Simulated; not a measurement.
# NaAlS2: results and run times by method

The system is a crystal of composition NaAlS2. A run at the G₀W₀@PBE level (4 atoms, 4×4×4 k mesh) took 4.3 min, on 2 threads of an Intel Xeon Platinum 8488C (Sapphire Rapids). Every run below took under five minutes.

Cell: 4 atoms, space group R-3m, edges of 6.852 Å, angles of 30.1°, 17.88 Å³ per atom. Single points, computed with an electronic-structure code. Settings: no spin polarisation.
- r²SCAN (plane waves to 500 eV with PAW; 6×6×6 mesh; also forces and stress): 5.8 s on 4 threads of an AMD EPYC 7571; gap 3.16 eV, pressure 0.0 GPa, largest force 0.006 eV/Å
- HSE06 (plane waves to 420 eV with PAW; 4×4×4 mesh; also forces, stress and fields on a grid): 34 s on 4 threads of an AMD EPYC 7571; gap 3.61 eV, pressure −0.1 GPa, largest force 0.147 eV/Å
- G₀W₀@HSE06 (plane waves to 420 eV with PAW; 4×4×4 mesh; 268 empty bands; screening to 140 eV; contour deformation): 2.5 min on 2 threads of an Intel Xeon Platinum 8488C (Sapphire Rapids); gap 4.48 eV
- G₀W₀@LDA (plane waves to 420 eV with PAW; 4×4×4 mesh; 268 empty bands; screening to 140 eV; contour deformation): 70 s on 2 threads of an Intel Xeon Platinum 8488C (Sapphire Rapids); gap 3.91 eV
- G₀W₀@PBE (plane waves to 420 eV with PAW; 4×4×4 mesh; 494 empty bands; screening to 210 eV; contour deformation): 4.3 min on 2 threads of an Intel Xeon Platinum 8488C (Sapphire Rapids); gap 4.08 eV

No ratio to r²SCAN is drawn for the higher levels, since the runs differ in hardware or settings. The 4.48 eV of G₀W₀@HSE06 is a quasiparticle gap; its starting point has 3.61 eV.

The G₀W₀@PBE run was launched with `dft run input.yaml --threads 2 --pin off --max-ram 3686MiB --backend cpu --events-out ev --progress --plain --runs-dir out`.

Times are wall-clock times, each measured once on a shared host, where other jobs can slow it. The program was a development build of December 2026, and later builds may differ in speed. Gaps are read on the k mesh, which can miss the band edges. The results hold for the settings shown, and need not be converged.
